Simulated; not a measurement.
# Ga2BiAs at 5 levels of theory: results, times and hardware

The system is a crystal of composition Ga2BiAs. A run at the HSE06 level (4 atoms, 4×4×4 k mesh) finished in 77 s, on 4 threads of an Arm Neoverse N1. Every run below took under five minutes.

Cell: 4 atoms, space group R3m, edges of 7.379 Å, angles of 33.5°, 27.28 Å³ per atom. Single points with forces and stress, run with an electronic-structure code. Settings: no spin polarisation.

| Method | Basis | k mesh | Gap (eV) | Pressure (GPa) | Largest force (eV/Å) | Wall time | Hardware | Notes |
| --- | --- | --- | --- | --- | --- | --- | --- | --- |
| PBE | PAW, 420 eV | 6×6×6 | none | 2.2 | 0.094 | 7.4 s | 4 threads, Arm Neoverse N1 | also fields on a grid |
| r²SCAN | PAW, 500 eV | 6×6×6 | none | 0.0 | 0.004 | 16 s | 2 threads, Arm Neoverse V1 |  |
| HSE06 | PAW, 420 eV | 4×4×4 | none | 0.4 | 0.031 | 77 s | 4 threads, Arm Neoverse N1 |  |

No ratio to PBE is drawn for r²SCAN or HSE06, since the runs differ in hardware or settings.

Starting cell: 4 atoms, space group R3m, edges of 7.542 Å, angles of 33.3°, 28.79 Å³ per atom. Relaxations at fixed volume, run with an electronic-structure code. Settings: an 8×8×8 k mesh; no spin polarisation. Each one ran with 4 threads of an Arm Neoverse V1.

| Method | Basis | Gap (eV) | Wall time |
| --- | --- | --- | --- |
| RPBE | PAW, 420 eV | none | 28 s |
| r²SCAN-D4 | PAW, 500 eV | none | 78 s |

No ratio is drawn from the two times, since the runs differ in settings.

The HSE06 run was launched with `dft run input.yaml --threads 4 --pin off --max-ram 3686MiB --backend cpu --events-out ev --progress --plain --runs-dir out`.

Each time is the wall time of a single run on a host shared with other jobs, which makes it rough. The times of the program are those of a development build of December 2026. The results hold for the settings shown, and need not be converged.
